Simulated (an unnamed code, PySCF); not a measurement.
# What CCSD(T) cost for C4H9FGe

C4H9FGe (SMILES F[CH]1CC[CH2][GeH2]1) has 15 atoms, and is taken here as neutral and with spin multiplicity 1. A run at the CCSD(T)/def2-SVP level (147 basis functions) needed 60 s in the unnamed code, on 4 threads of an Arm Neoverse N1.

Neighbour distances include: Ge–C 1.98 to 2.00 Å, C–F 1.39 Å, C–C 1.52 to 1.53 Å, Ge–H 1.50 to 1.51 Å. TDDFT calculations with polarisability, run with PySCF 2.14.0 (with in-house routines). Settings: density fitting. Hardware for each run: 1 thread of an Intel Xeon Platinum 8488C (Sapphire Rapids).

| Method | Basis | Lowest singlet excitation (eV) | HOMO–LUMO gap (eV) | Notes |
| --- | --- | --- | --- | --- |
| HCTH407 | 6-311G** (188 functions) | 6.55 | 6.22 | 1 singlet and 2 triplets; Tamm–Dancoff |
| PBE0 | def2-SVPD (213 functions) | 7.12 | 8.22 | 6 singlets and 2 triplets; also fields on a grid |

Another geometry was used too. Neighbour distances include: Ge–C 1.99 to 2.00 Å, C–F 1.40 Å, C–C 1.52 to 1.54 Å, Ge–H 1.54 Å. Single points, computed with the unnamed code. Each one ran with 4 threads of an Arm Neoverse N1.

| Method | Basis | Energy (hartree) | Correlation energy (hartree) | Wall time | Notes |
| --- | --- | --- | --- | --- | --- |
| MP2 | def2-TZVPP (329 functions) | −2332.79696 | −1.19494 | 15 s | 14 frozen orbitals |
| CCSD(T) | def2-SVP (147 functions) | −2332.10423 | −1.06163 | 60 s | 14 frozen orbitals |

No ratio is drawn from the two times, since the runs differ in settings.

Neighbour distances include: Ge–C 1.98 to 2.00 Å, C–F 1.39 Å, C–C 1.52 to 1.53 Å, Ge–H 1.50 to 1.51 Å. Single point, computed with the unnamed code. Settings: def2-SVP (147 functions); no search from other starts. r²SCAN-D4 took 3.6 s on 4 threads of an Arm Neoverse N1. Result: energy −2334.07707 hartree.

The CCSD(T)/def2-SVP run was launched with `dft run input.yaml --threads 4 --pin off --max-ram 7830MiB --events-out events.jsonl --progress --plain --runs-dir runs`.

Times are wall-clock times, each measured once on a shared host, where other jobs can slow it. The unnamed code was a development build of December 2026, and later builds may differ in speed. Unless noted, its times include a search for a lower state from other starts. The results hold for the settings shown, and need not be converged.
